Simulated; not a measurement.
# How long does CCSD(T) take for SiPH4?

SiPH4 (SMILES [SiH3][PH]) has 6 atoms, and is taken here as neutral and with spin multiplicity 2. A run at the CCSD(T)/def2-TZVP level (98 basis functions) needed 3.6 s, on 2 threads of an Intel Xeon 6975P-C (Granite Rapids).

Neighbour distances: Si–P 2.26 Å, P–H 1.43 Å, Si–H 1.48 Å. Single points, computed with an electronic-structure code. Settings: unrestricted. Each run used 2 threads of an Intel Xeon 6975P-C (Granite Rapids).
- PBE0 (def2-TZVPD, 122 functions; also forces): 1.4 s; energy −632.97094 hartree, dipole 0.61 D
- CCSD(T) (def2-TZVP, 98 functions; 10 frozen orbitals): 3.6 s; energy −632.30008 hartree, correlation energy −0.30241 hartree

No ratio is drawn from the two times, since the runs differ in settings.

Another geometry was used too. Neighbour distances: Si–P 2.22 Å, P–H 1.39 Å, Si–H 1.46 to 1.47 Å. Single point, computed with an electronic-structure code. Settings: def2-SVP (56 functions); unrestricted; no search from other starts. r²SCAN-D4 took 0.54 s on 2 threads of an Intel Xeon 6975P-C (Granite Rapids). Result: energy −632.95077 hartree.

The CCSD(T)/def2-TZVP run was launched with `dft run input.yaml --threads 2 --pin off --max-ram 4350MiB --events-out events.jsonl --progress --plain --runs-dir runs`.

Each time is the wall time of a single run on a shared host, where other jobs can slow it. The program was a development build of December 2026, and later builds may differ in speed. Unless noted, its times include a search for a lower state from other starts. Results belong to these settings; their convergence is not shown here.
